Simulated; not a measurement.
# C6H9ClO at 4 levels of theory: results, times and hardware

C6H9ClO (SMILES O=C1CCCC1CCl) has 17 atoms, and is taken here as neutral and with spin multiplicity 1. A run at the CCSD(T)/def2-SVP level (161 basis functions) needed 1.9 min, on 2 threads of an Arm Neoverse V2.

Neighbour distances: C–Cl 1.81 Å, C–O 1.22 Å, C–C 1.52 to 1.54 Å, C–H 1.11 to 1.12 Å. Single points, computed with an electronic-structure code. Each run used 2 threads of an Arm Neoverse V2.
- PBE0 (def2-SVPD, 242 functions; also forces): 17 s; energy −768.63582 hartree, HOMO–LUMO gap 6.37 eV, dipole 3.06 D
- MP2 (def2-TZVPP, 385 functions; 12 frozen orbitals): 26 s; energy −768.36180 hartree, correlation energy −1.41893 hartree
- CCSD(T) (def2-SVP, 161 functions; 12 frozen orbitals): 1.9 min; energy −767.69202 hartree, correlation energy −1.25156 hartree

No ratio to PBE0/def2-SVPD is drawn for MP2/def2-TZVPP or CCSD(T)/def2-SVP, since the runs differ in settings.

Another geometry was used too. Neighbour distances: C–Cl 1.79 Å, C–O 1.20 Å, C–C 1.51 to 1.53 Å, C–H 1.09 Å. Single point, run with an electronic-structure code. Settings: def2-SVP (161 functions); no search from other starts. r²SCAN-D4 took 4.8 s on 2 threads of an Arm Neoverse V2. Result: energy −768.90591 hartree, HOMO–LUMO gap 4.21 eV.

The CCSD(T)/def2-SVP run was launched with `dft run input.yaml --threads 2 --pin off --max-ram 5220MiB --events-out events.jsonl --progress --plain --runs-dir runs`.

Times are wall-clock times, each measured once on a shared host, where other jobs can slow it. The times of the program are those of a development build of December 2026. Unless noted, its times include a search for a lower state from other starts. Results belong to these settings; their convergence is not shown here.
